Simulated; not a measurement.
# Timings for Si4O: PBE, CCSD(T) and more

Si4O has 5 atoms, and is taken here as neutral and with spin multiplicity 3, which need not be its ground state. A run at the CCSD(T)/def2-TZVPP level (199 basis functions) needed 2.5 min, on 4 threads of an Intel Xeon 6975P-C (Granite Rapids), building on an earlier run. Every run below took under five minutes.

Neighbour distances: Si–Si 2.18 to 2.55 Å, Si–O 1.68 to 1.74 Å. Single points, run with an electronic-structure code. Settings: unrestricted; no search from other starts. Each one ran with 4 threads of an Intel Xeon 6975P-C (Granite Rapids).

| Method | Basis | Energy (hartree) | Correlation energy (hartree) | Wall time | Notes |
| --- | --- | --- | --- | --- | --- |
| PBE-D4 | def2-TZVP (179 functions) | −1232.55554 | – | 1.6 s | started from an earlier run |
| r²SCAN-D4 | def2-TZVP (179 functions) | −1233.05480 | – | 3.6 s | started from an earlier run |
| HF | STO-3G (41 functions) | −1216.00252 | – | 0.25 s |  |
| PBE0-D4 | def2-TZVP (179 functions) | −1232.63403 | – | 3.3 s | started from an earlier run |
| ωB97X-V | def2-TZVP (179 functions) | −1232.93696 | – | 8.5 s | started from an earlier run |
| PBE-QIDH | def2-TZVP (179 functions) | −1232.24933 | – | 6.0 s | 21 frozen orbitals; started from an earlier run |
| MP2 | def2-TZVP (179 functions) | −1231.18110 | −0.62992 | 3.2 s | 21 frozen orbitals; started from an earlier run |
| CCSD(T) | def2-TZVPP (199 functions) | −1231.26387 | −0.71224 | 2.5 min | 21 frozen orbitals; started from an earlier run |

No ratio to PBE-D4/def2-TZVP is drawn for the higher levels, because of different settings or a start from an earlier run. ⟨S²⟩ of the unrestricted determinant reaches 2.21, against 2.00 for a pure spin state. The T1 diagnostic reaches 0.045, so coupled cluster is less dependable here than usual.

The CCSD(T)/def2-TZVPP run was launched with `dft run in.yaml --threads 4 --pin off --events-out ev --progress --plain --max-ram 4787MiB`.

Each time is the wall time of a single run on a host shared with other jobs, which makes it rough. The program was a development build of December 2026, and later builds may differ in speed. The results hold for the settings shown, and need not be converged.
